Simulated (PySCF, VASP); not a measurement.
# How long does G₀W₀@PBE0 take for AlHSeF2?

The system is AlHSeF2 in a periodic box. A run at the G₀W₀@PBE0 level (5 atoms, 1×1×1 k mesh) took 95 s in PySCF, on 2 threads of an Arm Neoverse V1, building on an earlier run.

Cell: 5 atoms, edges of 12.000, 12.000 and 13.000 Å, angles of 90°. Single points, run with PySCF 2.14.0. Settings: Gaussian basis pob-tzvp-rev2 (all-electron); a 1×1×1 k mesh; no spin polarisation; integrals read from an earlier run. Each one ran with 2 threads of an Arm Neoverse V1.
- RPA@PBE (16 frozen bands; time includes a second solve with a finite-size correction): 66 s; correlation energy −5.620 eV/atom
- G₀W₀@PBE0 (16 frozen bands): 95 s; gap 11.99 eV

No ratio is drawn from the two times, because of a start from an earlier run. The 11.99 eV of G₀W₀@PBE0 is a quasiparticle gap; its starting point has 7.47 eV.

The starting cell is the same as above. Relaxation of the atoms, run with VASP 6.6.1. Settings: plane waves to 520 eV with PAW (Al, F, H, Se); a 1×1×1 k mesh; no spin polarisation. RPBE result: gap 4.43 eV.

The G₀W₀@PBE0 run was launched with `OMP_NUM_THREADS=2 python -u run.py > log`.

Each time is the wall time of a single run on a shared host, where other jobs can slow it. Gaps lie between the cell's highest filled and lowest empty level on the k mesh. Results belong to these settings; their convergence is not shown here.
